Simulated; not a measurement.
# CH5NSi: results and run times by method

CH5NSi has 8 atoms, and is taken here as neutral and with spin multiplicity 1. A run at the CCSD(T)/def2-TZVPP level (174 basis functions) took 42 s, on 2 threads of an Intel Xeon at 2.5 GHz.

Neighbour distances include: Si–N 1.86 Å, C–N 1.28 Å, Si–H 1.51 Å, N–H 1.02 Å. Single points, run with an electronic-structure code. Settings: def2-TZVPP (174 functions). Hardware for each run: 2 threads of an Intel Xeon at 2.5 GHz.
- PBE-D4: 3.1 s; energy −385.07620 hartree
- r²SCAN-D4: 4.8 s; energy −385.25695 hartree
- B3LYP-D4: 4.5 s; energy −385.37728 hartree
- PBE0-D4: 3.9 s; energy −385.10400 hartree, HOMO–LUMO gap 3.37 eV
- ωB97M-V: 11 s; energy −385.26515 hartree
- CCSD(T) (7 frozen orbitals): 42 s; energy −384.69340 hartree, correlation energy −0.56038 hartree

On like hardware and at like settings, r²SCAN-D4 took about 1.6 times as long as PBE-D4, ωB97M-V about 3.4 times and CCSD(T) about 14 times.

The CCSD(T) run was launched with `dft run in.yaml --threads 2 --pin off --events-out ev --progress --plain --max-ram 4352MiB`.

Times are wall-clock times, each measured once on a host shared with other jobs, which makes it rough. The times of the program are those of a development build of December 2026. Unless noted, its times include a search for a lower state from other starts. The results hold for the settings shown, and need not be converged.
